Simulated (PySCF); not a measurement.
# Timings for C6H7BN2: B97-2 and PBE0

C6H7BN2 (SMILES CC#C[BH2-][N+]#CCC#N) has 16 atoms, and is taken here as neutral and with spin multiplicity 1. An NMR calculation at the PBE0/pcSseg-1 level (188 basis functions) needed 22 s in PySCF, on 1 thread of an Arm Neoverse V2. Every run below took under a minute.

Neighbour distances include: C–N 1.15 Å, C–C 1.22 to 1.46 Å, B–N 1.56 Å, B–C 1.56 Å. NMR calculations, computed with PySCF 2.14.0 (with in-house routines). Settings: pcSseg-1 (188 functions); density fitting. Each one ran with 1 thread of an Arm Neoverse V2.

| Method | Mean C shielding (ppm) | Mean H shielding (ppm) | HOMO–LUMO gap (eV) | Wall time | Notes |
| --- | --- | --- | --- | --- | --- |
| B97-2 | 114.6 | 28.79 | 4.49 | 22 s |  |
| PBE0 | 112.9 | 28.62 | 5.24 | 22 s | continuum solvent, cyclohexane |

No ratio is drawn from the two times, since the runs differ in settings.

Times are wall-clock times, each measured once on a host shared with other jobs, which makes it rough. Results belong to these settings; their convergence is not shown here.
